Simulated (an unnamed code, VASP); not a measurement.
# NaHF2: PBEsol and r²SCAN

The system is a crystal of composition NaHF2. A relaxation of cell and atoms at the r²SCAN+rVV10 level (4 atoms, 8×8×8 k mesh) took 2.6 min in the unnamed code, on 2 threads of an AMD EPYC (Zen 3).

Starting cell: 4 atoms, space group R3m, edges of 4.071 Å, angles of 58.4°, 11.49 Å³ per atom. Relaxation of cell and atoms, computed with the unnamed code. Further output: fields on a grid. Settings: plane waves to 500 eV with PAW; an 8×8×8 k mesh; no spin polarisation. r²SCAN+rVV10 took 2.6 min on 2 threads of an AMD EPYC (Zen 3). Result: relaxed volume 10.52 Å³/atom, gap 5.62 eV.

The cell is the same as at the start above. Single point with forces and stress, computed with VASP 6.6.1. Settings: plane waves to 600 eV with PAW (F, H, Na_pv); an 8×8×8 k mesh; no spin polarisation; PBEsol. Result: gap 4.72 eV, pressure 0.0 GPa, largest force 0.266 eV/Å.

The r²SCAN+rVV10 run was launched with `dft run input.yaml --threads 2 --pin off --max-ram 2211MiB --backend cpu --events-out ev --progress --plain --runs-dir out`.

Times are wall-clock times, each measured once on a host shared with other jobs, which makes it rough. The unnamed code was a development build of December 2026, and later builds may differ in speed. Gaps are read on the k mesh, which can miss the band edges. The results hold for the settings shown, and need not be converged.
